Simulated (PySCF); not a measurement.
# How long does PBE0 take for C5H13BF2OSi?

C5H13BF2OSi (SMILES C[Si](C)(C)OCCB(F)F) has 23 atoms, and is taken here as neutral and with spin multiplicity 1. An NMR calculation at the PBE0/pcSseg-1 level (242 basis functions) finished in 53 s in PySCF, on 1 thread of an Arm Neoverse V1. Every run below took under five minutes.

Neighbour distances include: Si–O 1.68 Å, Si–C 1.87 to 1.88 Å, C–O 1.40 Å, B–F 1.32 Å. NMR calculations, computed with PySCF 2.14.0 (with in-house routines). Settings: pcSseg-1 (242 functions); density fitting. Each run used 1 thread of an Arm Neoverse V1.

| Method | Mean C shielding (ppm) | Mean H shielding (ppm) | HOMO–LUMO gap (eV) | Wall time | Notes |
| --- | --- | --- | --- | --- | --- |
| KT2 | 168.0 | 30.31 | 5.64 | 73 s |  |
| PBE0 | 170.3 | 30.35 | 8.06 | 53 s | continuum solvent, methanol |

No cost ratio is given, since the runs differ in settings.

Times are wall-clock times, each measured once on a host shared with other jobs, which makes it rough. Results belong to these settings; their convergence is not shown here.
